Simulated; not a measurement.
# Timings for Ti11PO24: PBE and r²SCAN

The system is a supercell of composition Ti11PO24 with a charge of +1 per cell. A run at the r²SCAN level (36 atoms, 3×3×2 k mesh) needed 2.3 min, on 1 thread of an Arm Neoverse V1. Every run below took under ten minutes.

Starting cell: 36 atoms, edges of 6.494, 6.494 and 8.872 Å, angles of 90°, 10.39 Å³ per atom. Relaxation of the atoms, run with an electronic-structure code. Further output: populations, fields on a grid and field gradients. Settings: plane waves to 420 eV with PAW; a 3×3×2 k mesh; no spin polarisation. PBE took 5.8 min on 1 thread of an Arm Neoverse V1. Result: gap 1.62 eV.

Cell: 36 atoms, edges of 6.494, 6.494 and 8.872 Å, angles of 90°, 10.39 Å³ per atom. Its atoms' positions may differ from those above. Single point with forces, stress, populations and field gradients, run with an electronic-structure code. Settings: plane waves to 500 eV with PAW; a 3×3×2 k mesh; no spin polarisation. r²SCAN took 2.3 min on 1 thread of an Arm Neoverse V1. Result: gap 1.97 eV, largest force 0.193 eV/Å.

The r²SCAN run was launched with `dft run input.yaml --threads 1 --pin off --max-ram 3072MiB --backend cpu --events-out ev --progress --plain --runs-dir out`.

Times are wall-clock times, each measured once on a shared host, where other jobs can slow it. The program was a development build of December 2026, and later builds may differ in speed. Gaps lie between the cell's highest filled and lowest empty level on the k mesh. Results belong to these settings; their convergence is not shown here.
